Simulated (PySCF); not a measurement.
# How long does PBE0 take for C2H9N2Si2?

C2H9N2Si2 (SMILES C=C[SiH](N)[N-][SiH3]) has 15 atoms, and is taken here with a charge of −1 and with spin multiplicity 1. A TDDFT calculation at the PBE0/def2-SVPD level (200 basis functions) needed 25 s in PySCF, on 1 thread of an Arm Neoverse V1. Every run below took under a minute.

Neighbour distances include: Si–N 1.67 to 1.77 Å, Si–C 1.90 Å, C–C 1.32 Å, Si–H 1.49 to 1.50 Å. TDDFT calculation with polarisability, run with PySCF 2.14.0 (with in-house routines). Settings: def2-SVPD (200 functions); density fitting. PBE0 (6 singlets and 2 triplets) took 25 s on 1 thread of an Arm Neoverse V1. Result: lowest singlet excitation 4.10 eV, HOMO–LUMO gap 5.20 eV.

Neighbour distances include: Si–N 1.67 to 1.77 Å, Si–C 1.90 Å, C–C 1.32 Å, Si–H 1.49 to 1.50 Å. TDDFT calculation with polarisability, run with PySCF 2.14.0 (with in-house routines). Settings: 6-311G** (178 functions); density fitting. CAM-B3LYP (3 singlets) took 25 s on 1 thread of an Arm Neoverse V2. Result: lowest singlet excitation 4.84 eV, HOMO–LUMO gap 7.81 eV.

Each time is the wall time of a single run on a shared host, where other jobs can slow it. Results belong to these settings; their convergence is not shown here.
